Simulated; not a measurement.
# BSiH2O3Br at 2 levels of theory: results, times and hardware

BSiH2O3Br (SMILES [H][O+]=BO[SiH]([O-])Br) has 8 atoms, and is taken here as neutral and with spin multiplicity 1. A run at the r²SCAN-D4/def2-SVP level (116 basis functions) took 2.3 s, on 2 threads of an Intel Xeon Platinum 8259CL (Cascade Lake). Every run below took under ten seconds.

Neighbour distances include: Si–Br 2.21 Å, Si–O 1.51 to 1.94 Å, B–O 1.21 to 1.27 Å, Si–H 1.44 Å. Single points, run with an electronic-structure code. Hardware for each run: 2 threads of an Intel Xeon Platinum 8259CL (Cascade Lake).

| Method | Basis | Energy (hartree) | HOMO–LUMO gap (eV) | Wall time | Notes |
| --- | --- | --- | --- | --- | --- |
| r²SCAN-D4 | def2-SVP (116 functions) | −3114.77007 | 4.71 | 2.3 s | no search from other starts |
| HF | STO-3G (49 functions) | −3077.37690 | – | 0.52 s |  |

No cost ratio is given, since the runs differ in settings.

The r²SCAN-D4/def2-SVP run was launched with `dft run input.yaml --threads 2 --pin off --max-ram 4350MiB --events-out events.jsonl --progress --plain --runs-dir runs`.

Times are wall-clock times, each measured once on a shared host, where other jobs can slow it. The times of the program are those of a development build of December 2026. Unless noted, its times include a search for a lower state from other starts. Results belong to these settings; their convergence is not shown here.
